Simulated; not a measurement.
# Timings for C7H6ClP: r²SCAN, CCSD(T) and more

C7H6ClP (SMILES C=Cc1ccpcc1Cl) has 15 atoms, and is taken here as neutral and with spin multiplicity 1. A run at the CCSD(T)/def2-SVP level (164 basis functions) needed 2.9 min, on 2 threads of an Intel Xeon at 2.5 GHz (Skylake/Cascade Lake). Every run below took under five minutes.

Neighbour distances: C–Cl 1.77 Å, C–P 1.74 Å, C–C 1.34 to 1.47 Å, C–H 1.09 to 1.10 Å. Single points, run with an electronic-structure code. Hardware for each run: 2 threads of an Intel Xeon at 2.5 GHz (Skylake/Cascade Lake).
- MP2 (def2-TZVPP, 385 functions; 17 frozen orbitals): 84 s; energy −1070.32548 hartree, correlation energy −1.44428 hartree
- CCSD(T) (def2-SVP, 164 functions; 17 frozen orbitals): 2.9 min; energy −1069.59125 hartree, correlation energy −1.27959 hartree

No cost ratio is given, since the runs differ in settings.

Another geometry was used too. Neighbour distances: C–Cl 1.74 Å, C–P 1.73 Å, C–C 1.33 to 1.46 Å, C–H 1.08 Å. Single point, run with an electronic-structure code. Settings: def2-SVP (164 functions); no search from other starts. r²SCAN-D4 took 8.4 s on 2 threads of an Intel Xeon at 2.5 GHz (Skylake/Cascade Lake). Result: energy −1071.21833 hartree, HOMO–LUMO gap 3.44 eV.

The CCSD(T)/def2-SVP run was launched with `dft run input.yaml --threads 2 --pin off --max-ram 5220MiB --events-out events.jsonl --progress --plain --runs-dir runs`.

Times are wall-clock times, each measured once on a shared host, where other jobs can slow it. The times of the program are those of a development build of December 2026. Unless noted, its times include a search for a lower state from other starts. The results hold for the settings shown, and need not be converged.
